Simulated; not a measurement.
# How long does CCSD(T) take for C3H5BrCl2?

C3H5BrCl2 (SMILES CC(Br)C(Cl)Cl) has 11 atoms, and is taken here as neutral and with spin multiplicity 1. A run at the CCSD(T)/def2-SVP level (135 basis functions) took 24 s, on 4 threads of an Arm Neoverse V1. Every run below took under a minute.

Neighbour distances: C–Br 1.99 Å, C–Cl 1.79 to 1.81 Å, C–C 1.52 to 1.53 Å, C–H 1.09 to 1.10 Å. Single points, computed with an electronic-structure code. Each one ran with 4 threads of an Arm Neoverse V1.

| Method | Basis | Energy (hartree) | Correlation energy (hartree) | Wall time | Notes |
| --- | --- | --- | --- | --- | --- |
| MP2 | def2-TZVPP (295 functions) | −3609.17103 | −1.17844 | 8.7 s | 22 frozen orbitals |
| CCSD(T) | def2-SVP (135 functions) | −3608.24128 | −1.01130 | 24 s | 22 frozen orbitals |

No ratio is drawn from the two times, since the runs differ in settings.

Another geometry was used too. Neighbour distances: C–Br 1.96 Å, C–Cl 1.78 Å, C–C 1.51 to 1.52 Å, C–H 1.09 Å. Single point, run with an electronic-structure code. Settings: def2-SVP (135 functions); no search from other starts. r²SCAN-D4 took 1.9 s on 4 threads of an Arm Neoverse V1. Result: energy −3611.06655 hartree.

The CCSD(T)/def2-SVP run was launched with `dft run input.yaml --threads 4 --pin off --max-ram 7830MiB --events-out events.jsonl --progress --plain --runs-dir runs`.

Each time is the wall time of a single run on a shared host, where other jobs can slow it. The times of the program are those of a development build of December 2026. Unless noted, its times include a search for a lower state from other starts. The results hold for the settings shown, and need not be converged.
